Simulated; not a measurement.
# Timings for MoHO: PBE, CCSDT(Q) and more

MoHO has 3 atoms, and is taken here as neutral and with spin multiplicity 2. A run at the CCSDT(Q)/def2-TZVPP level (101 basis functions) needed 2.4 min, on one NVIDIA H100 GPU and 2 threads of an AMD EPYC 7R13 (Zen 3).

Neighbour distances: Mo–O 1.66 Å, Mo–H 1.74 Å. Single points, computed with an electronic-structure code. Settings: def2-TZVPP (101 functions); core potential.

| Method | Energy (hartree) | Correlation energy (hartree) | Wall time | Hardware | Notes |
| --- | --- | --- | --- | --- | --- |
| BLYP | −143.98667 | – | 12 s | 1 × NVIDIA H100 + 2 threads, AMD EPYC 7R13 (Zen 3) | unrestricted |
| PBE | −143.95910 | – | 7.5 s | 1 × NVIDIA H100 + 2 threads, AMD EPYC 7R13 (Zen 3) | unrestricted |
| r²SCAN | −144.00511 | – | 20 s | 1 × NVIDIA H100 + 2 threads, AMD EPYC 7R13 (Zen 3) | unrestricted |
| HF | −142.95261 | – | 12 s | 1 thread, AMD EPYC 7R13 (Zen 3) | unrestricted |
| B3LYP | −144.02912 | – | 20 s | 1 × NVIDIA H100 + 2 threads, AMD EPYC 7R13 (Zen 3) | unrestricted |
| PBE0 | −143.90540 | – | 21 s | 1 × NVIDIA H100 + 2 threads, AMD EPYC 7R13 (Zen 3) | unrestricted |
| ωB97M-V | −143.87776 | – | 46 s | 1 × NVIDIA H100 + 2 threads, AMD EPYC 7R13 (Zen 3) | unrestricted |
| B2PLYP | −143.78289 | – | 18 s | 1 × NVIDIA H100 + 2 threads, AMD EPYC 7R13 (Zen 3) | 5 frozen orbitals; unrestricted |
| RPA@PBE | −143.59580 | −0.69292 | 8.0 s | 1 × NVIDIA H100 + 2 threads, AMD EPYC 7R13 (Zen 3) | 5 frozen orbitals; unrestricted |
| CCSD(T) | −143.40339 | −0.47138 | 54 s | 1 × NVIDIA H100 + 2 threads, AMD EPYC 7R13 (Zen 3) | 5 frozen orbitals; restricted open-shell |
| CCSDT(Q) | −143.40313 | −0.47112 | 2.4 min | 1 × NVIDIA H100 + 2 threads, AMD EPYC 7R13 (Zen 3) | 5 frozen orbitals; restricted open-shell |

No ratio to PBE is drawn for the higher levels, because of different settings or searches for a lower state. ⟨S²⟩ of the unrestricted determinant reaches 1.71, against 0.75 for a pure spin state. CCSDT(Q) lies 0.26 millihartree above CCSD(T).

The CCSDT(Q) run was launched with `dft run in.yaml --threads 2 --pin off --events-out ev --progress --plain --max-ram 24576MiB --backend cuda --devices 0, --max-vram 18GiB`.

Times are wall-clock times, each measured once on a host shared with other jobs, which makes it rough. Other jobs may have used the GPU too. The times of the program are those of a development build of December 2026. Unless noted, its times include a search for a lower state from other starts. The results hold for the settings shown, and need not be converged.
